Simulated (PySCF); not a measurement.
# C6H3Cl2F at 2 levels of theory: results, times and hardware

C6H3Cl2F (SMILES C#CC#CC(Cl)C(F)Cl) has 12 atoms, and is taken here as neutral and with spin multiplicity 1. A run at the B3LYP/def2-SVP level (149 basis functions) needed 7.9 s in PySCF, on 1 thread of an Intel Xeon 6975P-C (Granite Rapids).

Neighbour distances: C–Cl 1.78 to 1.81 Å, C–F 1.36 Å, C–C 1.20 to 1.53 Å, C–H 1.05 to 1.10 Å. Single point, run with PySCF 2.14.0 (with in-house routines). Settings: def2-SVP (149 functions); density fitting; continuum solvent, cyclohexane. B3LYP took 7.9 s on 1 thread of an Intel Xeon 6975P-C (Granite Rapids). Result: energy −1250.03261 hartree, HOMO–LUMO gap 5.86 eV, dipole 2.97 D.

The geometry is the same as above. NMR calculation, run with PySCF 2.14.0 (with in-house routines). Settings: pcSseg-1 (182 functions); density fitting; continuum solvent, cyclohexane. KT2 took 17 s on 1 thread of an Intel Xeon 6975P-C (Granite Rapids). Result: mean C shielding 109.4 ppm, mean H shielding 26.77 ppm, HOMO–LUMO gap 4.15 eV.

Each time is the wall time of a single run on a host shared with other jobs, which makes it rough. The results hold for the settings shown, and need not be converged.
